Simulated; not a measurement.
# How long does CCSD(T) take for C5H13GaO?

C5H13GaO has 20 atoms, and is taken here as neutral and with spin multiplicity 1. A run at the CCSD(T)/def2-SVP level (166 basis functions) needed 1.9 min, on 8 threads of an Intel Xeon at 2.5 GHz (Skylake/Cascade Lake). Every run below took under five minutes.

Neighbour distances include: Ga–O 1.79 Å, Ga–C 1.97 to 1.98 Å, C–O 1.39 Å, C–C 1.52 to 1.53 Å. Single points, computed with an electronic-structure code. Hardware for each run: 8 threads of an Intel Xeon at 2.5 GHz (Skylake/Cascade Lake).

| Method | Basis | Energy (hartree) | Dipole (D) | Wall time | Notes |
| --- | --- | --- | --- | --- | --- |
| LDA | def2-TZVPP | −2193.09724 | 1.48 | 19 s | also forces |
| PBE-D4 | def2-TZVPP | −2197.91526 | 1.46 | 24 s | also forces |
| B97M-V | def2-TZVPP | −2198.17039 | 1.51 | 38 s | also forces |
| r²SCAN-D4 | def2-TZVPP | −2198.38915 | 1.51 | 21 s | also forces |
| B3LYP-D4 | def2-TZVPP | −2198.64939 | 1.56 | 31 s | also forces |
| PBE0-D4 | def2-TZVPP | −2197.99006 | 1.58 | 33 s | also forces |
| ωB97M-V | def2-TZVPP | −2198.30882 | 1.59 | 44 s | also forces |
| B2PLYP | def2-TZVPP | −2197.95220 | – | 31 s |  |
| MP2 | def2-TZVPP | −2196.49395 | – | 41 s |  |
| CCSD(T) | def2-SVP (166 functions) | −2195.81421 | – | 1.9 min |  |

With matching settings and hardware, ωB97M-V/def2-TZVPP took about 1.2 times as long as B97M-V/def2-TZVPP. No ratio to B97M-V/def2-TZVPP is drawn for B2PLYP/def2-TZVPP, MP2/def2-TZVPP or CCSD(T)/def2-SVP, since the runs differ in settings.

Another geometry was used too. Neighbour distances include: Ga–O 1.81 Å, Ga–C 1.98 to 1.99 Å, C–O 1.40 Å, C–C 1.53 Å. Single points, run with an electronic-structure code. Settings: def2-TZVP (312 functions); no search from other starts; started from an earlier run. Hardware for each run: 4 threads of an Arm Neoverse V2.

| Method | Energy (hartree) | Correlation energy (hartree) | HOMO–LUMO gap (eV) | Dipole (D) | Wall time | Notes |
| --- | --- | --- | --- | --- | --- | --- |
| PBE-D4 | −2197.91124 | – | 4.53 | 1.46 | 5.0 s | also forces |
| RPA@PBE | −2197.19452 | −2.15185 | – | – | 14 s | 15 frozen orbitals |

No ratio is drawn from the two times, since the runs differ in settings.

The CCSD(T)/def2-SVP run was launched with `dft run input.yaml --threads 8 --pin off --max-ram 18432MiB --backend cpu --events-out ev --progress --plain --runs-dir out`.

Times are wall-clock times, each measured once on a host shared with other jobs, which makes it rough. The times of the program are those of a development build of December 2026. Unless noted, its times include a search for a lower state from other starts. The results hold for the settings shown, and need not be converged.
